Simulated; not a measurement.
MoSeS at 7 levels of theory: results, times and hardware

The system is a crystal of composition MoSeS. A run at the HSE06 level (6 atoms, 2×6×6 k mesh) finished in 1.8 min, on 4 threads of an Arm Neoverse V2. Every run below took under five minutes.

Cell: 6 atoms, space group P-6m2, edges of 12.766, 3.237 and 3.237 Å, angles of 60°, 90° and 90°, 19.30 Å³ per atom. Single points with forces and stress, run with an electronic-structure code. Settings: no spin polarisation.

Method                           Basis        k mesh   Gap (eV)  Pressure (GPa)  Largest force (eV/Å)  Wall time  Hardware                    Notes
PBE                              PAW, 420 eV  2×6×6    0.60      2.5             0.206                 3.5 s      4 threads, Arm Neoverse N1
r²SCAN                           PAW, 500 eV  2×10×10  0.81      1.2             0.052                 11 s       4 threads, Arm Neoverse V2  also bands on a path
HSE06                            PAW, 420 eV  2×6×6    0.99      −2.1            0.384                 1.8 min    4 threads, Arm Neoverse V2  also bands on a path
PBE0                             PAW, 420 eV  2×6×6    1.63      −2.1            0.374                 1.8 min    4 threads, Arm Neoverse V2  also bands on a path and fields on a grid
dielectric-dependent PBE hybrid  PAW, 420 eV  2×6×6    0.91      1.1             0.041                 3.0 min    4 threads, Arm Neoverse V2  also bands on a path

No ratio to PBE is drawn for the higher levels, since the runs differ in hardware and settings. From PBE to HSE06 the gap goes from 0.60 to 0.99 eV.

Starting cell: 6 atoms, space group P-6m2, edges of 12.413, 3.211 and 3.211 Å, angles of 60°, 90° and 90°, 18.47 Å³ per atom. Relaxations of cell and atoms, computed with an electronic-structure code. Settings: a 2×8×8 k mesh; no spin polarisation. Hardware for each run: 4 threads of an Arm Neoverse V2.

Method        Basis        Relaxed volume (Å³/atom)  Gap (eV)  Wall time  Notes
PBE-D4        PAW, 420 eV  18.61                     0.85      32 s       also fields on a grid
r²SCAN+rVV10  PAW, 500 eV  19.30                     0.85      89 s

No cost ratio is given, since the runs differ in settings.

The HSE06 run was launched with:
    dft run input.yaml --threads 4 --pin off --max-ram 5529MiB --backend cpu --events-out ev --progress --plain --runs-dir out

Times are wall-clock times, each measured once on a host shared with other jobs, which makes it rough. The times of the program are those of a development build of December 2026. Gaps are read on the k mesh, which can miss the band edges. The results hold for the settings shown, and need not be converged.
